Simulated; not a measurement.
# Timings for CH3SSi: PBE, CCSD(T) and more

CH3SSi has 6 atoms, and is taken here as neutral and with spin multiplicity 2. A run at the CCSD(T)/def2-TZVPP level (157 basis functions) finished in 57 s, on 2 threads of an Arm Neoverse V2. Every run below took under a minute.

Neighbour distances include: Si–S 2.35 Å, C–S 1.83 Å, Si–C 1.92 Å, S–H 1.35 Å. Single points, run with an electronic-structure code. Settings: def2-TZVPP (157 functions); unrestricted. Each run used 2 threads of an Arm Neoverse V2.

| Method | Energy (hartree) | Correlation energy (hartree) | Wall time | Notes |
| --- | --- | --- | --- | --- |
| PBE-D4 | −727.19114 | – | 2.6 s |  |
| r²SCAN-D4 | −727.47875 | – | 7.0 s |  |
| B3LYP-D4 | −727.60164 | – | 3.6 s |  |
| PBE0-D4 | −727.25269 | – | 3.9 s |  |
| ωB97M-V | −727.48975 | – | 13 s |  |
| CCSD(T) | −726.54358 | −0.50208 | 57 s | 11 frozen orbitals |

No ratio to PBE-D4 is drawn for the higher levels, because of different settings or searches for a lower state.

The CCSD(T) run was launched with `dft run in.yaml --threads 2 --pin off --events-out ev --progress --plain --max-ram 4352MiB`.

Times are wall-clock times, each measured once on a shared host, where other jobs can slow it. The program was a development build of December 2026, and later builds may differ in speed. Unless noted, its times include a search for a lower state from other starts. Results belong to these settings; their convergence is not shown here.
